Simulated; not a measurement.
# Timings for CH5NSSe: B97 and r²SCANh

CH5NSSe has 9 atoms, and is taken here with a charge of +1 and with spin multiplicity 2. A run at the r²SCANh/cc-pVTZ-DK level (207 basis functions) took 50 s, on 4 threads of an Arm Neoverse V2. Every run below took under a minute.

Neighbour distances include: C–Se 2.00 Å, C–S 1.81 Å, C–N 1.42 Å, Se–H 1.47 Å. Single points, run with an electronic-structure code. Settings: unrestricted. Each run used 4 threads of an Arm Neoverse V2.

| Method | Basis | Energy (hartree) | Wall time | Notes |
| --- | --- | --- | --- | --- |
| B97 | cc-pVDZ (98 functions) | −2895.05868 | 7.0 s | density fitting |
| r²SCANh | cc-pVTZ-DK (207 functions) | −2924.68807 | 50 s |  |

No ratio is drawn from the two times, since the runs differ in settings.

The r²SCANh/cc-pVTZ-DK run was launched with `dft run in.yaml --threads 4 --pin off --events-out ev --progress --plain --max-ram 10444MiB`.

Times are wall-clock times, each measured once on a host shared with other jobs, which makes it rough. The times of the program are those of a development build of December 2026. Unless noted, its times include a search for a lower state from other starts. Results belong to these settings; their convergence is not shown here.
